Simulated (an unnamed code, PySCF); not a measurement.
# C2H11NO2Si2 at 4 levels of theory: results, times and hardware

C2H11NO2Si2 (SMILES CN(C)[SiH](O)O[SiH3]) has 18 atoms, and is taken here as neutral and with spin multiplicity 1. A run at the CCSD(T)/def2-SVP level (161 basis functions) finished in 51 s in the unnamed code, on 4 threads of an Arm Neoverse V1.

Neighbour distances include: Si–O 1.66 Å, Si–N 1.72 Å, C–N 1.44 Å, Si–H 1.49 Å. Single points, run with the unnamed code. Each run used 4 threads of an Arm Neoverse V1.
- MP2 (def2-TZVPP, 393 functions; 15 frozen orbitals): 13 s; energy −865.78334 hartree, correlation energy −1.28427 hartree
- CCSD(T) (def2-SVP, 161 functions; 15 frozen orbitals): 51 s; energy −865.05959 hartree, correlation energy −1.12263 hartree

No ratio is drawn from the two times, since the runs differ in settings.

Another geometry was used too. Neighbour distances include: Si–O 1.61 to 1.62 Å, Si–N 1.72 Å, C–N 1.44 Å, Si–H 1.46 Å. TDDFT calculation with polarisability, computed with PySCF 2.14.0 (with in-house routines). Settings: def2-SVPD (242 functions); density fitting; PBE0 (6 singlets and 2 triplets). Result: lowest singlet excitation 5.71 eV, HOMO–LUMO gap 6.67 eV.

Another geometry was used too. Neighbour distances include: Si–O 1.61 to 1.62 Å, Si–N 1.72 Å, C–N 1.44 Å, Si–H 1.46 to 1.47 Å. Single point, run with the unnamed code. Settings: def2-SVP (161 functions); no search from other starts. r²SCAN-D4 took 2.5 s on 4 threads of an Arm Neoverse V1. Result: energy −866.54254 hartree.

The CCSD(T)/def2-SVP run was launched with `dft run input.yaml --threads 4 --pin off --max-ram 7830MiB --events-out events.jsonl --progress --plain --runs-dir runs`.

Times are wall-clock times, each measured once on a shared host, where other jobs can slow it. The times of the unnamed code are those of a development build of December 2026. Unless noted, its times include a search for a lower state from other starts. Results belong to these settings; their convergence is not shown here.
